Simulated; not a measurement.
# Zn3H12O3 at 2 levels of theory: results, times and hardware

Zn3H12O3 has 18 atoms, and is taken here with a charge of −1 and with spin multiplicity 2. A run at the PBE0-D4/def2-SVP level (195 basis functions) took 7.0 s, on 4 threads of an Intel Xeon 6975P-C (Granite Rapids). Every run below took under ten seconds.

Neighbour distances: Zn–H 1.58 Å, O–H 0.98 Å. No bond of normal length joins its 6 pieces, which come within 2.35 Å. Single points, run with an electronic-structure code. Settings: def2-SVP (195 functions); unrestricted; no search from other starts. Hardware for each run: 4 threads of an Intel Xeon 6975P-C (Granite Rapids).
- PBE-D4 (started from an earlier run): 2.8 s; energy −5568.92530 hartree
- PBE0-D4: 7.0 s; energy −5569.00803 hartree

No cost ratio is given, since the runs differ in settings. The highest filled level lies above zero in at least one run, where the extra charge is then held only by the finite basis.

The PBE0-D4 run was launched with `dft run in.yaml --threads 4 --pin off --events-out ev --progress --plain --max-ram 4787MiB`.

Times are wall-clock times, each measured once on a host shared with other jobs, which makes it rough. The times of the program are those of a development build of December 2026. The results hold for the settings shown, and need not be converged.
